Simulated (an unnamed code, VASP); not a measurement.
The cost of calculations on LuCu2Al

The system is a crystal of composition LuCu2Al. A relaxation of cell and atoms at the r²SCAN level (4 atoms, 12×12×12 k mesh) needed 2.2 min in the unnamed code, on 1 thread of an Intel Xeon Platinum 8375C (Ice Lake).

Starting cell: 4 atoms, space group Fm-3m, edges of 4.503 Å, angles of 60°, 16.14 Å³ per atom. Relaxation of cell and atoms, computed with the unnamed code. Settings: plane waves to 500 eV with PAW; a 12×12×12 k mesh; no spin polarisation. r²SCAN took 2.2 min on 1 thread of an Intel Xeon Platinum 8375C (Ice Lake). Result: relaxed volume 15.68 Å³/atom, no gap.

The cell is the same as at the start above. Single point, computed with VASP 6.6.1. Settings: plane waves to 600 eV with PAW (Al, Cu, Lu); a 6×6×6 k mesh; no spin polarisation; PBE. Result: no gap, pressure 0.6 GPa.

The r²SCAN run was launched with:
    dft run input.yaml --threads 1 --pin off --max-ram 2560MiB --backend cpu --events-out ev --progress --plain --runs-dir out

Each time is the wall time of a single run on a shared host, where other jobs can slow it. The unnamed code was a development build of December 2026, and later builds may differ in speed. The results hold for the settings shown, and need not be converged.
